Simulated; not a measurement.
Si3Cl4 at 4 levels of theory: results, times and hardware

Si3Cl4 has 7 atoms, and is taken here as neutral and with spin multiplicity 3, which need not be its ground state. A run at the PBE0-D4/def2-TZVP level (259 basis functions) finished in 80 s, on 4 threads of an Arm Neoverse V1. Every run below took under five minutes.

Neighbour distances: Si–Cl 2.06 to 2.08 Å, Si–Si 2.14 to 2.29 Å. Single points, run with an electronic-structure code. Settings: unrestricted; no search from other starts. Hardware for each run: 4 threads of an Arm Neoverse V1.

Method     Basis                      Energy (hartree)  Dipole (D)  Wall time  Notes
PBE-D4     def2-TZVP (259 functions)  −2708.25828       –           15 s       started from an earlier run
r²SCAN-D4  def2-TZVP (259 functions)  −2709.23594       –           39 s       started from an earlier run
PBE0-D4    def2-TZVP (259 functions)  −2708.47296       –           80 s
ωB97M-V    STO-3G (63 functions)      −2679.47420       2.05        12 s       also forces

No ratio to PBE-D4/def2-TZVP is drawn for r²SCAN-D4/def2-TZVP, PBE0-D4/def2-TZVP or ωB97M-V/STO-3G, because of different settings or a start from an earlier run.

The PBE0-D4/def2-TZVP run was launched with:
    dft run in.yaml --threads 4 --pin off --events-out ev --progress --plain --max-ram 4787MiB

Each time is the wall time of a single run on a host shared with other jobs, which makes it rough. The program was a development build of December 2026, and later builds may differ in speed. The results hold for the settings shown, and need not be converged.
